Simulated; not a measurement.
# Timings for GeSi2H3S: r²SCAN, CCSD(T) and more

GeSi2H3S has 7 atoms, and is taken here with a charge of +1 and with spin multiplicity 1. A run at the CCSD(T)/def2-SVP level (101 basis functions) took 5.4 s, on 2 threads of an Intel Xeon 6975P-C (Granite Rapids). Every run below took under ten seconds.

Neighbour distances include: Ge–S 2.29 Å, Ge–Si 2.63 Å, Si–S 2.11 Å, Si–Si 2.27 Å. Single points, computed with an electronic-structure code. Hardware for each run: 2 threads of an Intel Xeon 6975P-C (Granite Rapids).
- MP2 (def2-TZVPP, 216 functions; 24 frozen orbitals): 5.7 s; energy −3052.92282 hartree, correlation energy −0.61603 hartree
- CCSD(T) (def2-SVP, 101 functions; 24 frozen orbitals): 5.4 s; energy −3052.27060 hartree, correlation energy −0.57683 hartree

No ratio is drawn from the two times, since the runs differ in settings.

Another geometry was used too. Neighbour distances include: Ge–S 2.26 Å, Ge–Si 2.65 Å, Si–S 2.16 Å, Si–Si 2.42 Å. Single point, run with an electronic-structure code. Settings: def2-SVP (101 functions); no search from other starts. r²SCAN-D4 took 1.3 s on 2 threads of an Intel Xeon 6975P-C (Granite Rapids). Result: energy −3055.06057 hartree, HOMO–LUMO gap 1.97 eV.

The CCSD(T)/def2-SVP run was launched with `dft run input.yaml --threads 2 --pin off --max-ram 4350MiB --events-out events.jsonl --progress --plain --runs-dir runs`.

Times are wall-clock times, each measured once on a host shared with other jobs, which makes it rough. The program was a development build of December 2026, and later builds may differ in speed. Unless noted, its times include a search for a lower state from other starts. Results belong to these settings; their convergence is not shown here.
